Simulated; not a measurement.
# Si2H3OCl at 6 levels of theory: results, times and hardware

Si2H3OCl has 7 atoms, and is taken here as neutral and with spin multiplicity 1. A run at the CCSD(T)/def2-TZVPP level (199 basis functions) needed 67 s, on 2 threads of an Arm Neoverse V2.

Neighbour distances include: Si–Cl 2.10 Å, Si–Si 2.42 Å, Si–O 1.51 Å, Si–H 1.52 Å. No bond of normal length joins Si2HOCl and H2, which come within 2.78 Å. Single points, computed with an electronic-structure code. Settings: def2-TZVPP (199 functions). Hardware for each run: 2 threads of an Arm Neoverse V2.
- PBE-D4: 2.5 s; energy −1115.70830 hartree
- r²SCAN-D4: 6.0 s; energy −1116.13772 hartree
- B3LYP-D4: 3.5 s; energy −1116.32908 hartree
- PBE0-D4: 3.8 s; energy −1115.78155 hartree, HOMO–LUMO gap 4.03 eV
- ωB97M-V: 12 s; energy −1116.16997 hartree
- CCSD(T) (16 frozen orbitals): 67 s; energy −1114.74472 hartree, correlation energy −0.75162 hartree

At the same numerical settings on the same kind of machine, r²SCAN-D4 took about 2.4 times as long as PBE-D4, ωB97M-V about 4.7 times and CCSD(T) about 27 times.

The CCSD(T) run was launched with `dft run in.yaml --threads 2 --pin off --events-out ev --progress --plain --max-ram 4352MiB`.

Each time is the wall time of a single run on a host shared with other jobs, which makes it rough. The times of the program are those of a development build of December 2026. Unless noted, its times include a search for a lower state from other starts. The results hold for the settings shown, and need not be converged.
